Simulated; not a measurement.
# C5H7BGeO at 3 levels of theory: results, times and hardware

C5H7BGeO (SMILES O=CC1=C[B]([GeH3])C=C1) has 15 atoms, and is taken here as neutral and with spin multiplicity 1. A run at the CCSD(T)/def2-SVP level (165 basis functions) finished in 3.4 min, on 2 threads of an Arm Neoverse V1. Every run below took under five minutes.

Neighbour distances include: B–Ge 2.06 Å, C–O 1.21 Å, C–C 1.36 to 1.51 Å, B–C 1.56 to 1.59 Å. Single points, run with an electronic-structure code. Each one ran with 2 threads of an Arm Neoverse V1.
- MP2 (def2-TZVPP, 363 functions; 16 frozen orbitals): 48 s; energy −2369.72086 hartree, correlation energy −1.35581 hartree
- CCSD(T) (def2-SVP, 165 functions; 16 frozen orbitals): 3.4 min; energy −2369.00441 hartree, correlation energy −1.23084 hartree

No ratio is drawn from the two times, since the runs differ in settings.

Another geometry was used too. Neighbour distances include: B–Ge 2.01 Å, C–O 1.21 Å, C–C 1.34 to 1.48 Å, B–C 1.55 to 1.56 Å. Single point, computed with an electronic-structure code. Settings: def2-SVP (165 functions); no search from other starts. r²SCAN-D4 took 5.4 s on 2 threads of an Arm Neoverse V1. Result: energy −2371.08339 hartree, HOMO–LUMO gap 1.96 eV.

The CCSD(T)/def2-SVP run was launched with `dft run input.yaml --threads 2 --pin off --max-ram 5220MiB --events-out events.jsonl --progress --plain --runs-dir runs`.

Times are wall-clock times, each measured once on a shared host, where other jobs can slow it. The times of the program are those of a development build of December 2026. Unless noted, its times include a search for a lower state from other starts. The results hold for the settings shown, and need not be converged.
